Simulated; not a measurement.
# How long does CCSD(T) take for CH3ClI?

CH3ClI has 6 atoms, and is taken here with a charge of −1 and with spin multiplicity 1. A run at the CCSD(T)/def2-TZVPPD level (198 basis functions) took 27 s, on 4 threads of a virtual AMD Turin. Every run below took under a minute.

Neighbour distances: C–Cl 1.80 Å, C–H 1.08 Å. No bond of normal length joins I and CH3Cl, which come within 3.39 Å. The geometry need not be a minimum. Single points, run with an electronic-structure code. Settings: core potential. Each run used 4 threads of a virtual AMD Turin.

| Method | Basis | Energy (hartree) | Correlation energy (hartree) | HOMO–LUMO gap (eV) | Wall time | Notes |
| --- | --- | --- | --- | --- | --- | --- |
| BLYP-D4 | def2-TZVPPD (198 functions) | −797.87563 | – | – | 2.3 s |  |
| PBE-D4 | def2-TZVPPD (198 functions) | −797.69402 | – | – | 1.7 s |  |
| B97M-V | def2-TZVPPD (198 functions) | −797.81422 | – | – | 5.0 s |  |
| r²SCAN-D4 | def2-TZVPPD (198 functions) | −798.01077 | – | – | 2.8 s |  |
| B3LYP-D4 | def2-TZVPPD (198 functions) | −798.07697 | – | – | 2.4 s |  |
| PBE0-D4 | def2-TZVPPD (198 functions) | −797.76507 | – | 4.48 | 2.3 s |  |
| ωB97M-V | def2-TZVPPD (198 functions) | −797.88303 | – | – | 6.7 s |  |
| B2PLYP | def2-TZVPPD (198 functions) | −797.61629 | – | – | 4.9 s | 10 frozen orbitals |
| MP2 | def2-QZVPPD (332 functions) | −796.99369 | −1.08426 | – | 11 s | 10 frozen orbitals |
| RPA@PBE | def2-TZVPPD (198 functions) | −797.13032 | −1.26828 | – | 4.5 s | 10 frozen orbitals |
| CCSD(T) | def2-TZVPPD (198 functions) | −796.80669 | −0.91192 | – | 27 s | 10 frozen orbitals |

At the same numerical settings on the same kind of machine, B2PLYP/def2-TZVPPD took about 2.8 times as long as PBE-D4/def2-TZVPPD, RPA@PBE/def2-TZVPPD about 2.6 times and CCSD(T)/def2-TZVPPD about 16 times. No ratio to PBE-D4/def2-TZVPPD is drawn for MP2/def2-QZVPPD, since the runs differ in settings.

The CCSD(T)/def2-TZVPPD run was launched with `dft run in.yaml --threads 4 --pin off --events-out ev --progress --plain --max-ram 9574MiB`.

Each time is the wall time of a single run on a shared host, where other jobs can slow it. The times of the program are those of a development build of December 2026. Unless noted, its times include a search for a lower state from other starts. The results hold for the settings shown, and need not be converged.
